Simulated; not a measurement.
The cost of calculations on CH4ClFSSi

CH4ClFSSi (SMILES CS[SiH](F)Cl) has 9 atoms, and is taken here as neutral and with spin multiplicity 1. A run at the CCSD(T)/def2-TZVPP level (244 basis functions) needed 2.6 min, on 4 threads of an Arm Neoverse V1.

Neighbour distances include: Si–Cl 2.04 Å, Si–S 2.10 Å, Si–F 1.59 Å, C–S 1.82 Å. Single points, run with an electronic-structure code. Each run used 4 threads of an Arm Neoverse V1.

Method      Basis                       Energy (hartree)  Correlation energy (hartree)  HOMO–LUMO gap (eV)  Dipole (D)  Wall time  Notes
BLYP-D4     def2-TZVPP (244 functions)  −1288.46439       –                             5.06                –           2.3 s
revPBE-D4   def2-TZVPP (244 functions)  −1288.24372       –                             5.15                –           2.2 s
B97M-V      def2-TZVPP (244 functions)  −1288.16118       –                             5.73                –           10 s
r²SCAN-D4   def2-TZVPP (244 functions)  −1288.34439       –                             5.67                1.39        6.0 s      also forces
HSE06-D4    def2-TZVPP (244 functions)  −1287.91191       –                             6.51                –           4.3 s
PBE0-D4     def2-TZVPP (244 functions)  −1287.94045       –                             7.29                –           3.9 s
r²SCAN0-D4  def2-TZVPP (244 functions)  −1288.31760       –                             7.66                –           6.5 s
B2PLYP      def2-TZVPP (244 functions)  −1288.02247       –                             –                   –           8.0 s      17 frozen orbitals
MP2         def2-QZVPP (444 functions)  −1286.87952       −0.98864                      –                   –           30 s       17 frozen orbitals
RPA@PBE     def2-TZVPP (244 functions)  −1287.26773       −1.48181                      –                   –           5.5 s      17 frozen orbitals
CCSD(T)     def2-TZVPP (244 functions)  −1286.84559       −0.99473                      –                   –           2.6 min    17 frozen orbitals

With matching settings and hardware, B2PLYP/def2-TZVPP took about 3.6 times as long as BLYP-D4/def2-TZVPP, RPA@PBE/def2-TZVPP about 2.4 times and CCSD(T)/def2-TZVPP about 69 times. No ratio to BLYP-D4/def2-TZVPP is drawn for r²SCAN-D4/def2-TZVPP or MP2/def2-QZVPP, since the runs differ in settings.

The CCSD(T)/def2-TZVPP run was launched with:
    dft run in.yaml --threads 4 --pin off --events-out ev --progress --plain --max-ram 10444MiB

Times are wall-clock times, each measured once on a host shared with other jobs, which makes it rough. The program was a development build of December 2026, and later builds may differ in speed. Unless noted, its times include a search for a lower state from other starts. The results hold for the settings shown, and need not be converged.
